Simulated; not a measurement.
How long does r²SCAN take for C5H7NO?

C5H7NO (SMILES Cc1cccn1O) has 14 atoms, and is taken here as neutral and with spin multiplicity 1. A run at the r²SCAN-D4/def2-SVP level (133 basis functions) finished in 5.4 s, on 2 threads of an Intel Xeon at 2.5 GHz (Skylake/Cascade Lake). Every run below took under ten seconds.

Neighbour distances include: N–O 1.38 Å, C–N 1.36 Å, C–C 1.37 to 1.49 Å, O–H 0.97 Å. Single points, run with an electronic-structure code. Each one ran with 2 threads of an Intel Xeon at 2.5 GHz (Skylake/Cascade Lake).

Method     Basis                     Energy (hartree)  HOMO–LUMO gap (eV)  Wall time  Notes
r²SCAN-D4  def2-SVP (133 functions)  −324.22815        5.42                5.4 s      no search from other starts
HF         STO-3G (42 functions)     −318.60935        –                   0.91 s

No cost ratio is given, since the runs differ in settings.

The r²SCAN-D4/def2-SVP run was launched with:
    dft run input.yaml --threads 2 --pin off --max-ram 5220MiB --events-out events.jsonl --progress --plain --runs-dir runs

Each time is the wall time of a single run on a host shared with other jobs, which makes it rough. The program was a development build of December 2026, and later builds may differ in speed. Unless noted, its times include a search for a lower state from other starts. The results hold for the settings shown, and need not be converged.
